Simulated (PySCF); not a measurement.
# The cost of calculations on C4H4F3N

C4H4F3N (SMILES [H]N=CC(F)=CC(F)F) has 12 atoms, and is taken here as neutral and with spin multiplicity 1. An NMR calculation at the PBE0/pcseg-1 level (132 basis functions) finished in 14 s in PySCF, on 1 thread of an AMD EPYC 9R45 (Zen 5).

Neighbour distances include: C–F 1.35 to 1.36 Å, C–N 1.25 Å, C–C 1.33 to 1.50 Å, N–H 1.02 Å. NMR calculations, run with PySCF 2.14.0 (with in-house routines). Settings: density fitting. Hardware for each run: 1 thread of an AMD EPYC 9R45 (Zen 5).
- BP86 (6-31++G**, 168 functions; also field gradients and a triplet excitation): 21 s; mean C shielding 63.8 ppm, mean H shielding 23.23 ppm, HOMO–LUMO gap 3.50 eV
- PBE0 (pcseg-1, 132 functions): 14 s; mean C shielding 55.6 ppm, mean H shielding 23.47 ppm, HOMO–LUMO gap 6.06 eV

No cost ratio is given, since the runs differ in settings.

Times are wall-clock times, each measured once on a host shared with other jobs, which makes it rough. The results hold for the settings shown, and need not be converged.
